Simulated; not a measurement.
# NaSi2H2F: results and run times by method

NaSi2H2F has 6 atoms, and is taken here as neutral and with spin multiplicity 1. A run at the r²SCAN-D4/def2-SVP level (75 basis functions) finished in 5.1 s, on 1 thread of an AMD EPYC (Zen 3).

Neighbour distances: Si–Si 2.25 Å, Na–Si 2.87 to 3.46 Å, Si–F 1.65 Å, Na–H 2.39 to 2.41 Å. Single points, computed with an electronic-structure code. Hardware for each run: 1 thread of an AMD EPYC (Zen 3).

| Method | Basis | Energy (hartree) | Wall time | Notes |
| --- | --- | --- | --- | --- |
| r²SCAN-D4 | def2-SVP (75 functions) | −841.80071 | 5.1 s | no search from other starts |
| HF | STO-3G (34 functions) | −829.98925 | 0.78 s |  |

No cost ratio is given, since the runs differ in settings.

The r²SCAN-D4/def2-SVP run was launched with `dft run input.yaml --threads 1 --pin off --max-ram 2610MiB --events-out events.jsonl --progress --plain --runs-dir runs`.

Each time is the wall time of a single run on a shared host, where other jobs can slow it. The program was a development build of December 2026, and later builds may differ in speed. Unless noted, its times include a search for a lower state from other starts. The results hold for the settings shown, and need not be converged.
